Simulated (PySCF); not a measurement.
# How long does PBE0 take for C5H7ClFN?

C5H7ClFN (SMILES CC(C#N)C(Cl)CF) has 15 atoms, and is taken here as neutral and with spin multiplicity 1. A run at the PBE0/def2-SVP level (151 basis functions) needed 10 s in PySCF, on 1 thread of an Arm Neoverse V2. Every run below took under a minute.

Neighbour distances include: C–Cl 1.79 Å, C–F 1.37 Å, C–N 1.14 Å, C–C 1.45 to 1.53 Å. Single points, computed with PySCF 2.14.0 (with in-house routines). Settings: density fitting. Each one ran with 1 thread of an Arm Neoverse V2.

| Method | Basis | Energy (hartree) | HOMO–LUMO gap (eV) | Dipole (D) | Wall time | Notes |
| --- | --- | --- | --- | --- | --- | --- |
| B97-D | 6-31+G* (162 functions) | −809.28543 | 6.56 | 3.66 | 22 s |  |
| PBE0 | def2-SVP (151 functions) | −808.58269 | 9.44 | 4.51 | 10 s | continuum solvent, dichloromethane |

No ratio is drawn from the two times, since the runs differ in settings.

Times are wall-clock times, each measured once on a host shared with other jobs, which makes it rough. The results hold for the settings shown, and need not be converged.
